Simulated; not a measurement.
# How long does CCSDT(Q) take for RuB?

RuB has 2 atoms, and is taken here as neutral and with spin multiplicity 6, which need not be its ground state. A run at the CCSDT(Q)/def2-TZVPP level (87 basis functions) finished in 45 s, on one NVIDIA H100 GPU and 2 threads of an AMD EPYC 7R13 (Zen 3). Every run below took under a minute.

Neighbour distances: Ru–B 1.76 Å. Single points, run with an electronic-structure code. Settings: def2-TZVPP (87 functions); unrestricted; core potential.

| Method | Energy (hartree) | Correlation energy (hartree) | Dipole (D) | Wall time | Hardware | Notes |
| --- | --- | --- | --- | --- | --- | --- |
| PBE | −119.51990 | – | – | 17 s | 1 thread, AMD EPYC 7R13 (Zen 3) |  |
| r²SCAN | −119.56926 | – | 1.51 | 16 s | 1 thread, AMD EPYC 7R13 (Zen 3) | also forces |
| HF | −118.65253 | – | – | 6.5 s | 1 thread, AMD EPYC 7R13 (Zen 3) |  |
| B3LYP | −119.56463 | – | – | 4.3 s | 1 thread, AMD EPYC 7R13 (Zen 3) |  |
| BHLYP | −119.39840 | – | – | 6.5 s | 1 thread, AMD EPYC 7R13 (Zen 3) |  |
| ωB97M-V | −119.41878 | – | 1.67 | 25 s | 1 thread, AMD EPYC 7R13 (Zen 3) | also forces |
| B2PLYP | −119.31876 | – | – | 7.0 s | 1 thread, AMD EPYC 7R13 (Zen 3) | 5 frozen orbitals |
| RPA@PBE | −119.11592 | −0.49372 | – | 18 s | 1 thread, AMD EPYC 7R13 (Zen 3) | 5 frozen orbitals |
| CCSD(T) | −118.97284 | −0.32031 | – | 22 s | 1 × NVIDIA H100 + 2 threads, AMD EPYC 7R13 (Zen 3) | 5 frozen orbitals; also forces |
| CCSDT(Q) | −118.97523 | −0.32269 | – | 45 s | 1 × NVIDIA H100 + 2 threads, AMD EPYC 7R13 (Zen 3) | 5 frozen orbitals |

No ratio to PBE is drawn for the higher levels, because of different hardware or settings or searches for a lower state. CCSDT(Q) lies 2.39 millihartree below CCSD(T). A busy host probably lengthened the runs of CCSD(T) and CCSDT(Q).

The CCSDT(Q) run was launched with `dft run in.yaml --threads 2 --pin off --events-out ev --progress --plain --max-ram 24576MiB --backend cuda --devices 0, --max-vram 18GiB`.

Times are wall-clock times, each measured once on a shared host, where other jobs can slow it. Other jobs may have used the GPU too. The program was a development build of December 2026, and later builds may differ in speed. Unless noted, its times include a search for a lower state from other starts. The results hold for the settings shown, and need not be converged.
